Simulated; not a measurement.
# Timings for Cd9Te8: PBE, PBE-QIDH and more

Cd9Te8 has 17 atoms, and is taken here with a charge of +1 and with spin multiplicity 2. A run at the PBE-QIDH/def2-SVP level (487 basis functions) took 30 s, on one NVIDIA H100 GPU and 2 threads of an AMD EPYC 7R13 (Zen 3), building on an earlier run.

Neighbour distances: Te–Te 2.76 to 3.41 Å, Cd–Te 2.76 to 3.52 Å, Cd–Cd 2.74 to 3.54 Å. Single points, run with an electronic-structure code. Settings: def2-SVP (487 functions); unrestricted; no search from other starts; density fitting; core potential; started from an earlier run. Each run used one NVIDIA H100 GPU and 2 threads of an AMD EPYC 7R13 (Zen 3).
- PBE-D4 (also forces): 17 s; energy −3654.24358 hartree
- r²SCAN-D4: 16 s; energy −3655.57026 hartree
- PBE0-D4: 20 s; energy −3654.29431 hartree
- PBE-QIDH (32 frozen orbitals): 30 s; energy −3650.44873 hartree

No ratio to PBE-D4 is drawn for r²SCAN-D4, PBE0-D4 or PBE-QIDH, since the runs differ in settings.

The PBE-QIDH run was launched with `dft run in.yaml --threads 2 --pin off --events-out ev --progress --plain --max-ram 32768MiB --backend cuda --devices 0, --max-vram 18GiB`.

Times are wall-clock times, each measured once on a shared host, where other jobs can slow it. Other jobs may have used the GPU too. The times of the program are those of a development build of December 2026. Results belong to these settings; their convergence is not shown here.
